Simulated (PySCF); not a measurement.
# The cost of calculations on C6H11N

C6H11N (SMILES CCN1CC=CC1) has 18 atoms, and is taken here as neutral and with spin multiplicity 1. An NMR calculation at the PBE0/pcSseg-1 level (174 basis functions) needed 28 s in PySCF, on 1 thread of an Intel Xeon Platinum 8488C (Sapphire Rapids).

Neighbour distances: C–N 1.44 to 1.46 Å, C–C 1.32 to 1.52 Å, C–H 1.08 to 1.11 Å. NMR calculations, computed with PySCF 2.14.0 (with in-house routines). Settings: pcSseg-1 (174 functions); density fitting. Each run used 1 thread of an Intel Xeon Platinum 8488C (Sapphire Rapids).
- OLYP: 32 s; mean C shielding 106.2 ppm, mean H shielding 28.48 ppm, HOMO–LUMO gap 4.11 eV
- BHandHLYP (also field gradients): 36 s; mean C shielding 108.2 ppm, mean H shielding 28.77 ppm, HOMO–LUMO gap 8.86 eV
- PBE0 (also field gradients): 28 s; mean C shielding 108.2 ppm, mean H shielding 28.51 ppm, HOMO–LUMO gap 6.40 eV

No ratio to OLYP is drawn for BHandHLYP or PBE0, since the runs differ in settings.

Times are wall-clock times, each measured once on a shared host, where other jobs can slow it. Results belong to these settings; their convergence is not shown here.
